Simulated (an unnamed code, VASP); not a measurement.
# Timings for Ta12N19O: PBEsol, HSE06 and more

The system is a supercell of composition Ta12N19O with a charge of −1 per cell. A run at the HSE06 level (32 atoms, 1×1×1 shifted k mesh) needed 2.2 min in the unnamed code, on 8 threads of an Arm Neoverse V1, building on an earlier run.

Cell: 32 atoms, edges of 5.462, 10.924 and 10.235 Å, angles of 90°, 90° and 138.4°, 12.67 Å³ per atom. Single points with forces, computed with the unnamed code. Settings: a 1×1×1 shifted k mesh; spin-polarised; total moment held. Each one ran with 8 threads of an Arm Neoverse V1.
- PBEsol (plane waves to 550 eV with PAW (an earlier set)): 12 s; gap 0.07 eV, largest force 0.026 eV/Å, net moment 2.00 μB
- r²SCAN (plane waves to 500 eV with PAW (an earlier set)): 23 s; gap 0.15 eV, largest force 0.201 eV/Å, net moment 2.00 μB
- HSE06 (plane waves to 420 eV with PAW (an earlier set); started from an earlier run; also populations, field gradients and analysis of states): 2.2 min; gap 0.58 eV, largest force 0.252 eV/Å, net moment 2.00 μB

No ratio to PBEsol is drawn for r²SCAN or HSE06, since the runs differ in settings. At one k point in this cell, the results of HSE06 may be off.

Cell: 32 atoms, edges of 5.462, 10.924 and 10.235 Å, angles of 90°, 90° and 138.4°, 12.67 Å³ per atom. Its atoms' positions may differ from those above. Single points with forces and stress, run with VASP 6.6.1. Settings: no spin polarisation.
- PBEsol (plane waves to 520 eV with PAW (N, O, Ta_pv); 2×2×2 shifted mesh): largest force 0.529 eV/Å
- r²SCAN (plane waves to 580 eV with PAW (N, O, Ta_pv); 1×1×1 shifted mesh; symmetry off; also fields on a grid): largest force 0.210 eV/Å
- HSE06 (plane waves to 520 eV with PAW (N, O, Ta_pv); 1×1×1 shifted mesh; PRECFOCK = Fast; symmetry off; also fields on a grid): largest force 0.263 eV/Å

r²SCAN and HSE06 include a first step with PBE.

The HSE06 (unnamed code) run was launched with `dft run input.yaml --threads 8 --pin off --max-ram 19783MiB --backend cpu --events-out ev --progress --plain --runs-dir out`.

Times are wall-clock times, each measured once on a shared host, where other jobs can slow it. The times of the unnamed code are those of a development build of December 2026. With spin, its times can include a search for a lower state. Gaps lie between the cell's highest filled and lowest empty level on the k mesh. The 1×1×1 and 2×2×2 meshes are coarse, and a denser one would cost more. The results hold for the settings shown, and need not be converged.
